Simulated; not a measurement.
# The cost of calculations on C2H4MgSi

C2H4MgSi has 8 atoms, and is taken here as neutral and with spin multiplicity 1. A run at the CCSD(T)/def2-TZVPP level (192 basis functions) needed 80 s, on 2 threads of an Intel Xeon Platinum 8175M (Skylake).

Neighbour distances include: Mg–Si 2.54 Å, Si–C 1.68 to 1.78 Å, Mg–C 2.19 to 2.40 Å, Mg–H 1.70 Å. Single points, computed with an electronic-structure code. Settings: def2-TZVPP (192 functions). Each one ran with 2 threads of an Intel Xeon Platinum 8175M (Skylake).

| Method | Energy (hartree) | Correlation energy (hartree) | HOMO–LUMO gap (eV) | Wall time | Notes |
| --- | --- | --- | --- | --- | --- |
| PBE-D4 | −567.73412 | – | – | 3.1 s |  |
| r²SCAN-D4 | −568.00634 | – | – | 5.5 s |  |
| B3LYP-D4 | −568.15886 | – | – | 4.4 s |  |
| PBE0-D4 | −567.77820 | – | 3.74 | 4.4 s |  |
| ωB97M-V | −568.02631 | – | – | 13 s |  |
| CCSD(T) | −567.22260 | −0.73115 | – | 80 s | 8 frozen orbitals |

At the same numerical settings on the same kind of machine, r²SCAN-D4 took about 1.8 times as long as PBE-D4, ωB97M-V about 4.2 times and CCSD(T) about 26 times.

The CCSD(T) run was launched with `dft run in.yaml --threads 2 --pin off --events-out ev --progress --plain --max-ram 4352MiB`.

Times are wall-clock times, each measured once on a host shared with other jobs, which makes it rough. The times of the program are those of a development build of December 2026. Unless noted, its times include a search for a lower state from other starts. The results hold for the settings shown, and need not be converged.
